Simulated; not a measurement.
# Timings for CH5GaSe: B3LYP and B2PLYP

CH5GaSe has 8 atoms, and is taken here with a charge of +1 and with spin multiplicity 2. A run at the B2PLYP/def2-TZVPP level (197 basis functions) needed 12 s, on 4 threads of an Intel Xeon 6975P-C (Granite Rapids).

Neighbour distances include: Ga–Se 2.33 Å, Ga–C 1.96 Å, Se–H 1.47 Å, Ga–H 1.57 Å. Single points, run with an electronic-structure code. Settings: unrestricted. Each run used 4 threads of an Intel Xeon 6975P-C (Granite Rapids).

| Method | Basis | Energy (hartree) | Wall time | Notes |
| --- | --- | --- | --- | --- |
| B3LYP-D3(BJ) | def2-SVP (103 functions) | −4366.74096 | 2.7 s |  |
| B2PLYP | def2-TZVPP (197 functions) | −4366.44677 | 12 s | 19 frozen orbitals; also forces |

No ratio is drawn from the two times, since the runs differ in settings.

The B2PLYP/def2-TZVPP run was launched with `dft run in.yaml --threads 4 --pin off --events-out ev --progress --plain --max-ram 10444MiB`.

Times are wall-clock times, each measured once on a host shared with other jobs, which makes it rough. The times of the program are those of a development build of December 2026. Unless noted, its times include a search for a lower state from other starts. Results belong to these settings; their convergence is not shown here.
